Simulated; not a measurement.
# How long does r²SCAN take for CHFSiZn?

CHFSiZn has 5 atoms, and is taken here with a charge of −1 and with spin multiplicity 2. A run at the r²SCAN-D4/def2-SVPD level (109 basis functions) needed 3.6 s, on 2 threads of an Intel Xeon 6975P-C (Granite Rapids).

Neighbour distances include: Zn–Si 2.44 Å, Zn–F 1.88 Å, Zn–C 2.11 Å, Si–C 1.72 Å. Single points, run with an electronic-structure code. Settings: unrestricted. Each one ran with 2 threads of an Intel Xeon 6975P-C (Granite Rapids).

| Method | Basis | Energy (hartree) | Wall time | Notes |
| --- | --- | --- | --- | --- |
| r²SCAN-D4 | def2-SVPD (109 functions) | −2206.82655 | 3.6 s | no search from other starts |
| HF | STO-3G (38 functions) | −2178.79442 | 2.7 s |  |

No cost ratio is given, since the runs differ in settings. ⟨S²⟩ of the unrestricted determinant reaches 2.30, against 0.75 for a pure spin state.

The r²SCAN-D4/def2-SVPD run was launched with `dft run input.yaml --threads 2 --pin off --max-ram 4350MiB --events-out events.jsonl --progress --plain --runs-dir runs`.

Each time is the wall time of a single run on a shared host, where other jobs can slow it. The program was a development build of December 2026, and later builds may differ in speed. Unless noted, its times include a search for a lower state from other starts. The results hold for the settings shown, and need not be converged.
